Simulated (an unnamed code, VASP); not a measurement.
The cost of calculations on Na2ZnH8S2O12

The system is a periodic cell of composition Na2ZnH8S2O12. A run at the r²SCAN level (50 atoms, 4×3×2 k mesh) finished in 10 min in VASP, on one NVIDIA H100 GPU and 4 MPI ranks on an AMD EPYC 7R13 (Zen 3).

Starting cell: 50 atoms, space group P2_1/c, edges of 5.508, 8.213 and 11.056 Å, angles of 90°, 100° and 90°, 9.85 Å³ per atom. Relaxation of the atoms, computed with the unnamed code. Further output: populations and field gradients. Settings: plane waves to 420 eV with PAW; a 4×3×2 k mesh; no spin polarisation; PBE. Result: gap 4.98 eV.

Cell: 50 atoms, space group P2_1/c, edges of 5.508, 8.213 and 11.056 Å, angles of 90°, 100° and 90°, 9.85 Å³ per atom. Single point with forces, stress and field gradients, computed with VASP 6.6.1. Settings: plane waves to 580 eV with PAW (H, Na_pv, O, S, Zn); a 4×3×2 k mesh; no spin polarisation. r²SCAN took 10 min on one NVIDIA H100 GPU and 4 MPI ranks on an AMD EPYC 7R13 (Zen 3). Result: gap 5.57 eV, pressure −3.5 GPa, largest force 0.853 eV/Å.

The forces show that the atoms are well away from equilibrium. The time of r²SCAN includes a first step with PBE, which took 4.1 min. A busy host probably lengthened the run of r²SCAN.

Each step of the r²SCAN run was launched with:
    mpirun -np 4 vasp_std > vasp.out

Each time is the wall time of a single run on a host shared with other jobs, which makes it rough. Other jobs may have used the GPU too. Gaps are read on the k mesh, which can miss the band edges. Results belong to these settings; their convergence is not shown here.
